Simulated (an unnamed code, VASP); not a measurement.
# What PBE and r²SCAN cost for NaPt2O2Br

The system is a crystal of composition NaPt2O2Br. A run at the r²SCAN level (6 atoms, 6×6×10 k mesh) took 20 min in VASP, with 1 MPI rank on an Intel Xeon.

Starting cell: 6 atoms, space group Cmmm, edges of 5.887, 5.887 and 3.207 Å, angles of 90°, 90° and 118.7°, 16.25 Å³ per atom. Relaxation of cell and atoms, run with the unnamed code. Settings: plane waves to 420 eV with PAW; a 3×3×4 k mesh; no spin polarisation; PBE. Result: relaxed volume 16.76 Å³/atom, no gap.

Another cell: 6 atoms, space group Cmmm, edges of 6.248, 6.248 and 3.366 Å, angles of 90°, 90° and 130.2°, 16.74 Å³ per atom. Single point with forces and stress, computed with VASP 6.6.1. Settings: plane waves to 660 eV with PAW (Br, Na_pv, O, Pt); a 6×6×10 k mesh; no spin polarisation. r²SCAN took 20 min with 1 MPI rank on an Intel Xeon. Result: no gap, pressure −3.2 GPa, largest force 0.106 eV/Å.

The time of r²SCAN includes a first step with PBE, which took 5.6 min.

Each step of the r²SCAN run was launched with `mpirun -np 1 vasp_std > vasp.out`.

Each time is the wall time of a single run on a shared host, where other jobs can slow it. The 3×3×4 mesh is coarse, and a denser one would cost more. Results belong to these settings; their convergence is not shown here.
